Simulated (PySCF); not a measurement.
C4H12O2Si2: results and run times by method

C4H12O2Si2 (SMILES [SiH3]OC1C[SiH2]CCO1) has 20 atoms, and is taken here as neutral and with spin multiplicity 1. An NMR calculation at the PBE0/pcSseg-1 level (210 basis functions) finished in 70 s in PySCF, on 1 thread of an Arm Neoverse N1. Every run below took under five minutes.

Neighbour distances include: Si–O 1.68 Å, Si–C 1.89 Å, C–O 1.40 to 1.42 Å, C–C 1.52 to 1.53 Å. NMR calculations, computed with PySCF 2.14.0 (with in-house routines). Settings: pcSseg-1 (210 functions); density fitting. Hardware for each run: 1 thread of an Arm Neoverse N1.

Method  Mean C shielding (ppm)  Mean H shielding (ppm)  HOMO–LUMO gap (eV)  Wall time  Notes
B97-2   138.5                   28.14                   7.97                68 s
PBE0    139.3                   27.92                   8.25                70 s       continuum solvent, water

No ratio is drawn from the two times, since the runs differ in settings.

Times are wall-clock times, each measured once on a shared host, where other jobs can slow it. Results belong to these settings; their convergence is not shown here.
